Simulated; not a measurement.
# The cost of calculations on CsBiF6

The system is a crystal of composition CsBiF6. A relaxation of cell and atoms at the r²SCAN level (8 atoms, 4×4×4 k mesh) finished in 44 s, on 1 thread of an Intel Xeon 6975P-C (Granite Rapids).

Starting cell: 8 atoms, space group R-3, edges of 5.298 Å, angles of 95.8°, 18.28 Å³ per atom. Relaxation of cell and atoms, run with an electronic-structure code. Settings: plane waves to 500 eV with PAW; a 4×4×4 k mesh; no spin polarisation. r²SCAN took 44 s on 1 thread of an Intel Xeon 6975P-C (Granite Rapids). Result: relaxed volume 18.74 Å³/atom, gap 3.98 eV.

Starting cell: 8 atoms, space group R-3, edges of 5.319 Å, angles of 96°, 18.48 Å³ per atom. Relaxation of cell and atoms, run with an electronic-structure code. Settings: plane waves to 420 eV with PAW; a 6×6×6 k mesh; no spin polarisation. PBE took 1.9 min on 1 thread of an Intel Xeon Platinum 8488C (Sapphire Rapids). Result: relaxed volume 20.95 Å³/atom, gap 3.06 eV.

The r²SCAN run was launched with `dft run input.yaml --threads 1 --pin off --max-ram 2560MiB --backend cpu --events-out ev --progress --plain --runs-dir out`.

Each time is the wall time of a single run on a host shared with other jobs, which makes it rough. The program was a development build of December 2026, and later builds may differ in speed. Gaps are read on the k mesh, which can miss the band edges. Results belong to these settings; their convergence is not shown here.
